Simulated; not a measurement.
# Timings for Al7Si8C8: PBE and HSE06

The system is an interface cell of composition Al7Si8C8. A run at the HSE06 level (23 atoms, 6×6×1 k mesh) took 43 s, on 8 threads of an Intel Xeon Platinum 8259CL (Cascade Lake), building on an earlier run. Every run below took under a minute.

Cell: 23 atoms, edges of 3.081, 3.081 and 35.671 Å, angles of 90°, 90° and 120°. Single points, run with an electronic-structure code. Settings: plane waves to 420 eV with PAW; no spin polarisation. Hardware for each run: 8 threads of an Intel Xeon Platinum 8259CL (Cascade Lake).

| Method | k mesh | Gap (eV) | Wall time | Notes |
| --- | --- | --- | --- | --- |
| PBE | 12×12×1 | none | 3.5 s |  |
| HSE06 | 6×6×1 | none | 43 s | started from an earlier run; also fields on a grid |

No cost ratio is given, since the runs differ in settings.

The HSE06 run was launched with `dft run input.yaml --threads 8 --pin off --max-ram 23552MiB --backend cpu --events-out ev --progress --plain --runs-dir out`.

Times are wall-clock times, each measured once on a host shared with other jobs, which makes it rough. The times of the program are those of a development build of December 2026. Results belong to these settings; their convergence is not shown here.
